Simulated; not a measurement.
# Timings for GeSi2H6O8Cl2: LDA, CCSD(T) and more

GeSi2H6O8Cl2 (SMILES O[Si](O)(O)[O][Ge]([Cl])([Cl])[O][Si](O)(O)O) has 19 atoms, and is taken here as neutral and with spin multiplicity 1. A run at the CCSD(T)/def2-TZVPP level (548 basis functions) finished in 93 s, on one NVIDIA H100 GPU and 11 threads of an AMD EPYC 7R13 (Zen 3). Every run below took under five minutes.

Neighbour distances: Ge–Cl 2.11 to 2.12 Å, Ge–O 1.73 to 1.75 Å, Si–O 1.62 to 1.66 Å, O–H 0.96 to 0.97 Å. Single points, computed with an electronic-structure code. Hardware for each run: one NVIDIA H100 GPU and 11 threads of an AMD EPYC 7R13 (Zen 3).

| Method | Basis | Energy (hartree) | Correlation energy (hartree) | HOMO–LUMO gap (eV) | Dipole (D) | Wall time | Notes |
| --- | --- | --- | --- | --- | --- | --- | --- |
| LDA | def2-TZVPP (548 functions) | −4170.04589 | – | 4.84 | – | 12 s |  |
| revPBE-D4 | def2-TZVPP (548 functions) | −4182.11042 | – | 5.02 | – | 12 s |  |
| B97M-V | def2-TZVPP (548 functions) | −4181.78815 | – | 5.84 | – | 9.5 s |  |
| r²SCAN-D4 | def2-TZVPP (548 functions) | −4182.35196 | – | 5.69 | 4.76 | 7.0 s | also forces |
| CAM-B3LYP-D4 | def2-TZVPP (548 functions) | −4182.75589 | – | 10.29 | – | 17 s |  |
| HSE06-D4 | def2-TZVPP (548 functions) | −4181.26106 | – | 6.97 | – | 13 s |  |
| PBE0-D4 | def2-TZVPP (548 functions) | −4181.31545 | – | 7.75 | – | 9.0 s |  |
| B2PLYP | def2-TZVPP (548 functions) | −4181.50980 | – | – | – | 14 s | 37 frozen orbitals |
| MP2 | def2-QZVPP (1005 functions) | −4178.94052 | −3.21744 | – | – | 12 s | 37 frozen orbitals |
| RPA@PBE | def2-TZVPP (548 functions) | −4179.59118 | −4.16752 | – | – | 13 s | 37 frozen orbitals |
| CCSD(T) | def2-TZVPP (548 functions) | −4178.48806 | −2.88142 | – | – | 93 s | 37 frozen orbitals |

No ratio to LDA/def2-TZVPP is drawn for the higher levels, because of different settings or a GPU on a shared host. A busy host probably lengthened several of these runs.

The CCSD(T)/def2-TZVPP run was launched with `dft run in.yaml --threads 11 --pin off --events-out ev --progress --plain --max-ram 174080MiB --backend cuda --devices 0, --max-vram 75GiB`.

Each time is the wall time of a single run on a shared host, where other jobs can slow it. The times of the program are those of a development build of December 2026. Unless noted, its times include a search for a lower state from other starts. The results hold for the settings shown, and need not be converged.
